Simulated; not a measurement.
# What LDA and CCSD(T) cost for CH5FN2Si

CH5FN2Si (SMILES N=C[SiH](N)F) has 10 atoms, and is taken here as neutral and with spin multiplicity 1. A run at the CCSD(T)/def2-TZVPP level (236 basis functions) finished in 2.1 min, on 4 threads of an Arm Neoverse V2. Every run below took under five minutes.

Neighbour distances include: Si–F 1.61 Å, Si–N 1.69 Å, Si–C 1.88 Å, C–N 1.27 Å. Single points, run with an electronic-structure code. Each run used 4 threads of an Arm Neoverse V2.

| Method | Basis | Energy (hartree) | Correlation energy (hartree) | HOMO–LUMO gap (eV) | Dipole (D) | Wall time | Notes |
| --- | --- | --- | --- | --- | --- | --- | --- |
| LDA | def2-TZVPP (236 functions) | −537.08593 | – | 3.44 | – | 1.1 s |  |
| BLYP-D4 | def2-TZVPP (236 functions) | −540.10796 | – | 3.66 | – | 2.0 s |  |
| B97M-V | def2-TZVPP (236 functions) | −540.02269 | – | 4.30 | – | 7.5 s |  |
| r²SCAN-D4 | def2-TZVPP (236 functions) | −540.00103 | – | 4.07 | 3.02 | 4.5 s | also forces |
| CAM-B3LYP-D4 | def2-TZVPP (236 functions) | −540.07585 | – | 8.75 | – | 3.0 s |  |
| HSE06-D4 | def2-TZVPP (236 functions) | −539.74353 | – | 5.34 | – | 2.8 s |  |
| PBE0-D4 | def2-TZVPP (236 functions) | −539.76237 | – | 6.14 | – | 2.6 s |  |
| PBE-QIDH | def2-TZVPP (236 functions) | −539.64022 | – | – | – | 5.5 s | 9 frozen orbitals |
| MP2 | def2-QZVPP (448 functions) | −539.29083 | −1.01480 | – | – | 22 s | 9 frozen orbitals |
| RPA@PBE | def2-TZVPP (236 functions) | −539.69173 | −1.49673 | – | – | 5.0 s | 9 frozen orbitals |
| CCSD(T) | def2-TZVPP (236 functions) | −539.26267 | −1.00798 | – | – | 2.1 min | 9 frozen orbitals |

At the same numerical settings on the same kind of machine, PBE-QIDH/def2-TZVPP took about 4.8 times as long as LDA/def2-TZVPP, RPA@PBE/def2-TZVPP about 4.4 times and CCSD(T)/def2-TZVPP about 110 times. No ratio to LDA/def2-TZVPP is drawn for r²SCAN-D4/def2-TZVPP or MP2/def2-QZVPP, since the runs differ in settings.

The CCSD(T)/def2-TZVPP run was launched with `dft run in.yaml --threads 4 --pin off --events-out ev --progress --plain --max-ram 10444MiB`.

Each time is the wall time of a single run on a host shared with other jobs, which makes it rough. The program was a development build of December 2026, and later builds may differ in speed. Unless noted, its times include a search for a lower state from other starts. The results hold for the settings shown, and need not be converged.
